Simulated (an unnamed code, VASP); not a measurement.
What r²SCAN cost for ZrTa2N4

The system is a periodic cell of composition ZrTa2N4. A run at the r²SCAN level (14 atoms, 4×10×6 k mesh) finished in 45 s in the unnamed code, on 1 thread of an AMD EPYC 9R45 (Zen 5).

Starting cell: 14 atoms, space group P1, edges of 3.072, 5.202 and 10.803 Å, angles of 90.5°, 88.7° and 87.8°, 12.32 Å³ per atom. Relaxation of cell and atoms, computed with VASP 6.6.1. Settings: plane waves to 600 eV with PAW (N, Ta_pv, Zr_sv); an 8×4×2 k mesh; no spin polarisation; PBE. Result: relaxed volume 12.28 Å³/atom, no gap.

Another cell: 14 atoms, space group Pmma, edges of 10.704, 3.090 and 5.194 Å, angles of 90°, 12.27 Å³ per atom. Single point with forces and stress, computed with the unnamed code. Settings: plane waves to 500 eV with PAW; a 4×10×6 k mesh; no spin polarisation. r²SCAN took 45 s on 1 thread of an AMD EPYC 9R45 (Zen 5). Result: no gap, pressure −3.4 GPa, largest force 0.489 eV/Å.

The r²SCAN run was launched with:
    dft run input.yaml --threads 1 --pin off --max-ram 2560MiB --backend cpu --events-out ev --progress --plain --runs-dir out

Times are wall-clock times, each measured once on a host shared with other jobs, which makes it rough. The unnamed code was a development build of December 2026, and later builds may differ in speed. Results belong to these settings; their convergence is not shown here.
